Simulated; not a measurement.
# LuLaO3: results and run times by method

The system is a crystal of composition LuLaO3. A run at the HSE06 level (10 atoms, 4×4×2 k mesh) needed 78 s, on one NVIDIA H100 GPU and 2 threads of an AMD EPYC 7R13 (Zen 3).

Cell: 10 atoms, space group P2_1/m, edges of 5.849, 3.747 and 6.608 Å, angles of 90°, 90.8° and 90°, 14.48 Å³ per atom. Single points with forces, stress and bands on a path, computed with an electronic-structure code. Settings: no spin polarisation.

| Method | Basis | k mesh | Gap (eV) | Pressure (GPa) | Largest force (eV/Å) | Wall time | Hardware | Notes |
| --- | --- | --- | --- | --- | --- | --- | --- | --- |
| PBE | PAW, 420 eV | 4×8×4 | 3.91 | 2.7 | 0.123 | 21 s | 2 threads, AMD EPYC 7R13 (Zen 3) |  |
| r²SCAN | PAW, 500 eV | 4×8×4 | 4.29 | 0.0 | 0.004 | 33 s | 2 threads, AMD EPYC 7R13 (Zen 3) |  |
| HSE06 | PAW, 420 eV | 4×4×2 | 5.42 | 0.0 | 0.187 | 78 s | 1 × NVIDIA H100 + 2 threads, AMD EPYC 7R13 (Zen 3) | also fields on a grid |
| PBE0 | PAW, 420 eV | 4×4×2 | 6.16 | 0.1 | 0.173 | 85 s | 1 × NVIDIA H100 + 2 threads, AMD EPYC 7R13 (Zen 3) |  |

No ratio to PBE is drawn for r²SCAN, HSE06 or PBE0, since the runs differ in hardware or settings.

Starting cell: 10 atoms, space group P2_1/m, edges of 5.928, 3.773 and 6.618 Å, angles of 90°, 90.7° and 90°, 14.80 Å³ per atom. Relaxation of cell and atoms, run with an electronic-structure code. Further output: fields on a grid. Settings: plane waves to 500 eV with PAW; a 4×6×4 k mesh; no spin polarisation. r²SCAN took 2.9 min on 2 threads of an AMD EPYC 7R13 (Zen 3). Result: relaxed volume 14.48 Å³/atom, gap 4.31 eV.

The r²SCAN (relaxation) run was launched with `dft run input.yaml --threads 2 --pin off --max-ram 29491MiB --backend cpu --events-out ev --progress --plain --runs-dir out`.

Each time is the wall time of a single run on a shared host, where other jobs can slow it. Other jobs may have used the GPU too. The times of the program are those of a development build of December 2026. Gaps are read on the k mesh, which can miss the band edges. The results hold for the settings shown, and need not be converged.
